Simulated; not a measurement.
# Ti36GaC3N36H9 at 3 levels of theory: results, times and hardware

The system is a slab of composition Ti36GaC3N36H9. A run at the r²SCAN level (85 atoms, 4×4×1 k mesh) finished in 11 s, on one NVIDIA H100 GPU and 4 threads of an AMD EPYC 7R13 (Zen 3).

Cell: 85 atoms, edges of 8.994, 8.994 and 21.860 Å, angles of 90°. Single points with forces, run with an electronic-structure code. Settings: a 4×4×1 k mesh; no spin polarisation. Hardware for each run: one NVIDIA H100 GPU and 4 threads of an AMD EPYC 7R13 (Zen 3).

| Method | Basis | Gap (eV) | Largest force (eV/Å) | Wall time |
| --- | --- | --- | --- | --- |
| PBE | PAW, 420 eV | none | 2.035 | 6.1 s |
| RPBE | PAW, 420 eV | none | 1.894 | 7.0 s |
| r²SCAN | PAW, 500 eV | none | 2.141 | 11 s |

No ratio to PBE is drawn for r²SCAN, since the runs differ in settings. The forces show that the atoms are well away from equilibrium.

Each time is the wall time of a single run on a shared host, where other jobs can slow it. Other jobs may have used the GPU too. The times of the program are those of a development build of December 2026. The results hold for the settings shown, and need not be converged.
